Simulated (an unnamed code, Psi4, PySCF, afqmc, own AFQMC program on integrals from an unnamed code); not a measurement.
# Timings for C4H8: PBE, CCSD(T) and more

C4H8 has 12 atoms, and is taken here as neutral and with spin multiplicity 1. A run at the CCSD(T)/cc-pVQZ level (460 basis functions) needed 20 s in the unnamed code, on one NVIDIA H100 GPU and 2 threads of an AMD EPYC 7R13 (Zen 3).

Neighbour distances: C–C 1.34 to 1.50 Å, C–H 1.09 to 1.10 Å. Single points, computed with the unnamed code.

| Method | Basis | Energy (hartree) | Correlation energy (hartree) | HOMO–LUMO gap (eV) | Wall time | Hardware | Notes |
| --- | --- | --- | --- | --- | --- | --- | --- |
| PBE | cc-pVQZ (460 functions) | −157.06323 | – | 5.37 | 6.0 s | 1 × NVIDIA H100 + 2 threads, AMD EPYC 7R13 (Zen 3) |  |
| r²SCAN | cc-pVQZ (460 functions) | −157.18687 | – | – | 7.5 s | 1 × NVIDIA H100 + 2 threads, AMD EPYC 7R13 (Zen 3) |  |
| HF | cc-pVQZ (460 functions) | −156.17809 | – | – | 2.0 min | 1 thread, AMD EPYC 7R13 (Zen 3) | unrestricted |
| B3LYP | cc-pVQZ (460 functions) | −157.30178 | – | – | 4.9 s | 1 × NVIDIA H100 + 2 threads, AMD EPYC 7R13 (Zen 3) |  |
| PBE0 | cc-pVQZ (460 functions) | −157.08965 | – | 7.50 | 4.7 s | 1 × NVIDIA H100 + 2 threads, AMD EPYC 7R13 (Zen 3) |  |
| ωB97M-V | cc-pVQZ (460 functions) | −157.19520 | – | 11.30 | 6.0 s | 1 × NVIDIA H100 + 2 threads, AMD EPYC 7R13 (Zen 3) |  |
| PBE-QIDH | cc-pVQZ (460 functions) | −157.08133 | – | – | 9.5 s | 1 × NVIDIA H100 + 2 threads, AMD EPYC 7R13 (Zen 3) | 4 frozen orbitals |
| RPA@PBE | cc-pVQZ (460 functions) | −157.37788 | −1.23841 | – | 13 s | 1 × NVIDIA H100 + 2 threads, AMD EPYC 7R13 (Zen 3) | 4 frozen orbitals |
| MRCISD+Q(8,8) | cc-pVDZ (96 functions) | −156.74699 | – | – | 9.5 s | 1 × NVIDIA H100 + 2 threads, AMD EPYC 7R13 (Zen 3) | frozen core |
| CCSD(T) | cc-pVQZ (460 functions) | −156.97363 | −0.79554 | – | 20 s | 1 × NVIDIA H100 + 2 threads, AMD EPYC 7R13 (Zen 3) | 4 frozen orbitals |
| CCSDT(Q) | cc-pVDZ (96 functions) | −156.76233 | −0.63845 | – | 9.3 min | 1 × NVIDIA H100 + 2 threads, AMD EPYC 7R13 (Zen 3) | 4 frozen orbitals |
| CCSDTQ | STO-3G (28 functions) | −154.53921 | −0.29565 | – | 23 s | 1 × NVIDIA H100 + 2 threads, AMD EPYC 7R13 (Zen 3) | 4 frozen orbitals |

No ratio to PBE/cc-pVQZ is drawn for the higher levels, because of different settings or a GPU on a shared host.

Another geometry was used too. Neighbour distances: C–C 1.33 to 1.50 Å, C–H 1.08 to 1.10 Å. Single points, run with Psi4 1.11. Settings: 6-31G* (72 functions).

| Method | Energy (hartree) | Correlation energy (hartree) | HOMO–LUMO gap (eV) | Dipole (D) | Notes |
| --- | --- | --- | --- | --- | --- |
| PBE | −156.98703 | – | 5.66 | 0.55 | also forces |
| r²SCAN | −157.10885 | – | 6.08 | 0.57 |  |
| HF | −156.10931 | – | 14.51 | 0.46 |  |
| B3LYP | −157.22382 | – | 7.43 | 0.52 |  |
| DSD-PBEP86 | −156.82488 | – | – | – | 4 frozen orbitals; density fitting for correlation |
| MP2 | −156.62151 | −0.51220 | – | – | 4 frozen orbitals |
| MP3 | −156.66141 | −0.55211 | – | – | 4 frozen orbitals |
| CCSD(T) | −156.68905 | −0.57974 | – | – | 4 frozen orbitals |

No ratio to PBE is drawn for the higher levels, since the runs differ in hardware or settings. MP2 gives 88 % of the correlation energy of CCSD(T).

Neighbour distances: C–C 1.34 to 1.50 Å, C–H 1.09 to 1.10 Å. Single point, computed with afqmc (an in-house AFQMC program). Settings: def2-TZVP (172 functions); 24 correlated electrons; integrals made beforehand. AFQMC/HF (phaseless, with the HF trial state; statistical error 1.86 millihartree) result: energy −156.91409 hartree.

Another geometry was used too. Neighbour distances: C–C 1.32 to 1.50 Å, C–H 1.08 to 1.09 Å. Single points, run with PySCF 2.14.0. Settings: 6-31G* (72 functions). Each run used 1 thread of an Arm Neoverse V1.

| Method | Energy (hartree) | Correlation energy (hartree) | HOMO–LUMO gap (eV) | Dipole (D) | Notes |
| --- | --- | --- | --- | --- | --- |
| PBE | −156.97801 | – | 5.21 | 0.48 |  |
| r²SCAN | −157.09992 | – | 5.62 | 0.50 |  |
| B3LYP | −157.21518 | – | 6.96 | 0.48 |  |
| B2PLYP | −157.00140 | – | – | – | 4 frozen orbitals |
| CCSD(T) | −156.68072 | −0.57962 | – | – | 4 frozen orbitals |

On like hardware and at like settings, B3LYP took about as long as PBE, B2PLYP about as long and CCSD(T) about as long.

The CCSD(T)/cc-pVQZ run was launched with `dft run in.yaml --threads 2 --pin off --events-out ev --progress --plain --max-ram 49920MiB --backend cuda --devices 0, --max-vram 37GiB`.

Each time is the wall time of a single run on a host shared with other jobs, which makes it rough. Other jobs may have used the GPU too. The times of the unnamed code are those of a development build of December 2026. Unless noted, its times include a search for a lower state from other starts. Results belong to these settings; their convergence is not shown here.
